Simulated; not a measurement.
# How long does PBE0 take for Ge9NH16?

Ge9NH16 has 26 atoms, and is taken here with a charge of +1 and with spin multiplicity 1. A run at the PBE0-D4/def2-TZVP level (559 basis functions) finished in 4.9 s, on one NVIDIA H100 GPU and 2 threads of an AMD EPYC 7R13 (Zen 3). Every run below took under five minutes.

Neighbour distances: Ge–Ge 2.42 to 2.43 Å, Ge–N 1.86 Å, Ge–H 1.54 to 1.55 Å, N–H 1.02 Å. Single points, run with an electronic-structure code. Settings: def2-TZVP (559 functions); no search from other starts; density fitting. Each run used one NVIDIA H100 GPU and 2 threads of an AMD EPYC 7R13 (Zen 3).
- LDA (started from an earlier run): 8.5 s; energy −18728.33254 hartree, HOMO–LUMO gap 0.62 eV
- PBE-D4 (started from an earlier run): 6.5 s; energy −18754.40161 hartree, HOMO–LUMO gap 0.66 eV
- PBE0-D4: 4.9 s; energy −18754.89713 hartree, HOMO–LUMO gap 1.99 eV

No ratio to PBE-D4 is drawn for PBE0-D4, since the runs differ in settings. A busy host probably lengthened the run of LDA.

The starting geometry is the same as above. Geometry optimisation, run with an electronic-structure code. Settings: def2-SVP (382 functions); no search from other starts. r²SCAN-D4 took 63 s on one NVIDIA H100 GPU and 2 threads of an AMD EPYC 7R13 (Zen 3). Result: energy −18754.90744 hartree, HOMO–LUMO gap 4.68 eV.

The PBE0-D4/def2-TZVP run was launched with `dft run in.yaml --threads 2 --pin off --events-out ev --progress --plain --max-ram 32768MiB --backend cuda --devices 0, --max-vram 18GiB`.

Each time is the wall time of a single run on a shared host, where other jobs can slow it. Other jobs may have used the GPU too. The times of the program are those of a development build of December 2026. Results belong to these settings; their convergence is not shown here.
